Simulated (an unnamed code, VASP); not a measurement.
# What r²SCAN cost for K3AsF6

The system is a periodic cell of composition K3AsF6. A relaxation of cell and atoms at the r²SCAN+rVV10 level (10 atoms, 4×4×4 k mesh) needed 3.5 min in the unnamed code, on 4 threads of an Arm Neoverse V1.

Starting cell: 10 atoms, edges of 6.691, 6.689 and 6.705 Å, angles of 101.6°, 101.5° and 102.1°, 27.81 Å³ per atom. Relaxation of cell and atoms, computed with the unnamed code. Settings: plane waves to 500 eV with PAW; a 4×4×4 k mesh; no spin polarisation. r²SCAN+rVV10 took 3.5 min on 4 threads of an Arm Neoverse V1. Result: relaxed volume 26.47 Å³/atom, gap 4.58 eV.

The cell is the same as at the start above. Single point with forces, stress and fields on a grid, run with VASP 6.6.1. Settings: plane waves to 600 eV with PAW (As, F, K_sv); a 4×4×4 k mesh; no spin polarisation; PBEsol. Result: gap 4.27 eV, pressure 0.0 GPa, largest force 0.022 eV/Å.

The r²SCAN+rVV10 run was launched with `dft run input.yaml --threads 4 --pin off --max-ram 4608MiB --backend cpu --events-out ev --progress --plain --runs-dir out`.

Each time is the wall time of a single run on a host shared with other jobs, which makes it rough. The unnamed code was a development build of December 2026, and later builds may differ in speed. Gaps are read on the k mesh, which can miss the band edges. The results hold for the settings shown, and need not be converged.
